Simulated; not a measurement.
The cost of calculations on CsCdPO4

The system is a periodic cell of composition CsCdPO4. A run at the r²SCAN level (28 atoms, 3×4×3 k mesh) took 7.3 min, on 1 thread of an Arm Neoverse V1.

Starting cell: 28 atoms, space group P2_1, edges of 9.059, 5.641 and 9.463 Å, angles of 90°, 90.2° and 90°, 17.27 Å³ per atom. Relaxation of the atoms, computed with an electronic-structure code. Further output: populations and field gradients. Settings: plane waves to 420 eV with PAW; a 3×4×3 k mesh; no spin polarisation. PBE took 15 min on 1 thread of an Arm Neoverse V1. Result: gap 3.03 eV.

Cell: 28 atoms, space group P2_1, edges of 9.059, 5.641 and 9.463 Å, angles of 90°, 90.2° and 90°, 17.27 Å³ per atom. Single point with forces, stress, populations and field gradients, computed with an electronic-structure code. Settings: plane waves to 500 eV with PAW; a 3×4×3 k mesh; no spin polarisation. r²SCAN took 7.3 min on 1 thread of an Arm Neoverse V1. Result: gap 3.54 eV, pressure −1.0 GPa, largest force 0.643 eV/Å.

The forces show that the atoms are well away from equilibrium.

The r²SCAN run was launched with:
    dft run input.yaml --threads 1 --pin off --max-ram 3072MiB --backend cpu --events-out ev --progress --plain --runs-dir out

Times are wall-clock times, each measured once on a shared host, where other jobs can slow it. The times of the program are those of a development build of December 2026. Gaps are read on the k mesh, which can miss the band edges. The results hold for the settings shown, and need not be converged.
